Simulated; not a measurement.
# CH7GaN2O at 12 levels of theory: results, times and hardware

CH7GaN2O (SMILES C[O][Ga]([NH2])[NH2]) has 12 atoms, and is taken here as neutral and with spin multiplicity 1. A run at the CCSD(T)/def2-TZVPP level (270 basis functions) finished in 7.4 min, on 4 threads of an Intel Xeon at 2.5 GHz. Every run below took under ten minutes.

Neighbour distances include: Ga–O 1.79 Å, Ga–N 1.81 to 1.82 Å, C–O 1.40 Å, N–H 1.01 Å. Single points, run with an electronic-structure code. Each run used 4 threads of an Intel Xeon at 2.5 GHz.

| Method | Basis | Energy (hartree) | Correlation energy (hartree) | HOMO–LUMO gap (eV) | Dipole (D) | Wall time | Notes |
| --- | --- | --- | --- | --- | --- | --- | --- |
| LDA | def2-TZVPP (270 functions) | −2147.20340 | – | 4.68 | – | 11 s |  |
| wPBEh | def2-TZVPP (270 functions) | −2151.56422 | – | – | – | 10 s |  |
| B97M-V | def2-TZVPP (270 functions) | −2151.64299 | – | 5.17 | – | 24 s |  |
| r²SCAN-D4 | def2-TZVPP (270 functions) | −2151.92750 | – | 5.46 | 1.62 | 17 s | also forces |
| HF | aug-cc-pVTZ (404 functions) | −2149.14668 | – | – | – | 8.0 s | density fitting |
| HSE06-D4 | def2-TZVPP (270 functions) | −2151.54089 | – | 6.27 | – | 13 s |  |
| PBE0-D4 | def2-TZVPP (270 functions) | −2151.55336 | – | 7.04 | – | 12 s |  |
| r²SCANh-D4 | def2-TZVPP (270 functions) | −2151.90423 | – | 6.30 | – | 17 s |  |
| PBE-QIDH | def2-TZVPP (270 functions) | −2151.18474 | – | – | – | 23 s | 13 frozen orbitals |
| MP2 | def2-QZVPP (527 functions) | −2150.54897 | −1.38299 | – | – | 75 s | 13 frozen orbitals |
| RPA@PBE | def2-TZVPP (270 functions) | −2150.72227 | −1.68250 | – | – | 15 s | 13 frozen orbitals |
| CCSD(T) | def2-TZVPP (270 functions) | −2150.25059 | −1.13681 | – | – | 7.4 min | 13 frozen orbitals |

At the same numerical settings on the same kind of machine, PBE-QIDH/def2-TZVPP took about 2.3 times as long as wPBEh/def2-TZVPP, RPA@PBE/def2-TZVPP about 1.5 times and CCSD(T)/def2-TZVPP about 44 times. No ratio to wPBEh/def2-TZVPP is drawn for r²SCAN-D4/def2-TZVPP or MP2/def2-QZVPP, since the runs differ in settings.

The CCSD(T)/def2-TZVPP run was launched with `dft run in.yaml --threads 4 --pin off --events-out ev --progress --plain --max-ram 10444MiB`.

Times are wall-clock times, each measured once on a host shared with other jobs, which makes it rough. The times of the program are those of a development build of December 2026. Unless noted, its times include a search for a lower state from other starts. Results belong to these settings; their convergence is not shown here.
